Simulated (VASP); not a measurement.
# Li8H3F5: results and run times by method

The system is a periodic cell of composition Li8H3F5. A run at the HSE06 level (64 atoms, 1×1×1 k mesh) took 8.8 min in VASP, with 1 MPI rank on an Intel Xeon Platinum 8481C (Sapphire Rapids).

Cell: 64 atoms, space group P1, edges of 8.015 Å, angles of 90°, 8.04 Å³ per atom. Single points with forces and stress, run with VASP 6.6.1. Settings: plane waves to 520 eV with PAW (F, H, Li_sv); no spin polarisation.
- PBEsol (1×1×1 shifted mesh; symmetry off; also fields on a grid): 10 min with 1 MPI rank on an AMD EPYC 7R13 (Zen 3); gap 5.64 eV, largest force 0.024 eV/Å
- HSE06 (1×1×1 mesh; PRECFOCK = Fast): 8.8 min with 1 MPI rank on an Intel Xeon Platinum 8481C (Sapphire Rapids); gap 7.14 eV, largest force 0.049 eV/Å

No cost ratio is given, since the runs differ in hardware and settings. The time of HSE06 includes a first step with PBE, which took 2.4 min.

Each step of the HSE06 run was launched with `mpirun -np 1 vasp_gam > vasp.out`.

Times are wall-clock times, each measured once on a shared host, where other jobs can slow it. Gaps are read on the k mesh, which can miss the band edges. The 1×1×1 mesh is coarse, and a denser one would cost more. The results hold for the settings shown, and need not be converged.
